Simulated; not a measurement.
# The cost of calculations on CH4InSi

CH4InSi has 7 atoms, and is taken here with a charge of +1 and with spin multiplicity 1. A run at the CCSD(T)/def2-TZVP level (142 basis functions) took 67 s, on 1 thread of an AMD EPYC (Zen 3). Every run below took under five minutes.

Neighbour distances: Si–C 1.87 Å, Si–H 1.51 Å, C–H 1.10 to 1.11 Å. No bond of normal length joins CH4Si and In, which come within 3.18 Å. Single points, computed with an electronic-structure code. Settings: core potential. Each run used 1 thread of an AMD EPYC (Zen 3).

| Method | Basis | Energy (hartree) | Correlation energy (hartree) | HOMO–LUMO gap (eV) | Wall time | Notes |
| --- | --- | --- | --- | --- | --- | --- |
| PBE0 | def2-TZVPD (172 functions) | −519.73119 | – | 3.55 | 17 s | also forces |
| CCSD(T) | def2-TZVP (142 functions) | −518.70457 | −0.56797 | – | 67 s | 10 frozen orbitals |

No ratio is drawn from the two times, since the runs differ in settings.

Another geometry was used too. Neighbour distances: Si–C 1.97 Å, Si–H 1.49 Å, C–H 1.10 Å. No bond of normal length joins CH4Si and In, which come within 2.71 Å. Single point, computed with an electronic-structure code. Settings: def2-SVP (78 functions); no search from other starts; core potential. r²SCAN-D4 took 4.5 s on 1 thread of an AMD EPYC (Zen 3). Result: energy −519.73756 hartree, HOMO–LUMO gap 1.94 eV.

The CCSD(T)/def2-TZVP run was launched with `dft run input.yaml --threads 1 --pin off --max-ram 2610MiB --events-out events.jsonl --progress --plain --runs-dir runs`.

Each time is the wall time of a single run on a shared host, where other jobs can slow it. The times of the program are those of a development build of December 2026. Unless noted, its times include a search for a lower state from other starts. The results hold for the settings shown, and need not be converged.
